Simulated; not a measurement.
The cost of calculations on Co3Al

The system is a crystal of composition Co3Al. A relaxation of cell and atoms at the r²SCAN level (8 atoms, 12×12×10 k mesh) needed 26 min, on 2 threads of an Intel Xeon at 2.5 GHz (Skylake/Cascade Lake).

Starting cell: 8 atoms, space group P6_3/mmc, edges of 5.074, 5.074 and 4.086 Å, angles of 90°, 90° and 120°, 11.39 Å³ per atom. Relaxations of cell and atoms, computed with an electronic-structure code. Further output: populations. Settings: a 12×12×10 k mesh; spin-polarised. Each one ran with 2 threads of an Intel Xeon at 2.5 GHz (Skylake/Cascade Lake).

Method  Basis        Relaxed volume (Å³/atom)  Gap (eV)  Net moment (μB)  Wall time  Notes
LDA     PAW, 420 eV  10.58                     none      7.07             16 min
PBE     PAW, 420 eV  11.39                     none      7.65             7.2 min
r²SCAN  PAW, 500 eV  11.23                     none      8.82             26 min     also fields on a grid

No ratio to PBE is drawn for r²SCAN, since the runs differ in settings.

The r²SCAN run was launched with:
    dft run input.yaml --threads 2 --pin off --max-ram 5120MiB --backend cpu --events-out ev --progress --plain --runs-dir out

Each time is the wall time of a single run on a shared host, where other jobs can slow it. The times of the program are those of a development build of December 2026. With spin, its times can include a search for a lower state. Some runs may not have reached the lowest state. Results belong to these settings; their convergence is not shown here.
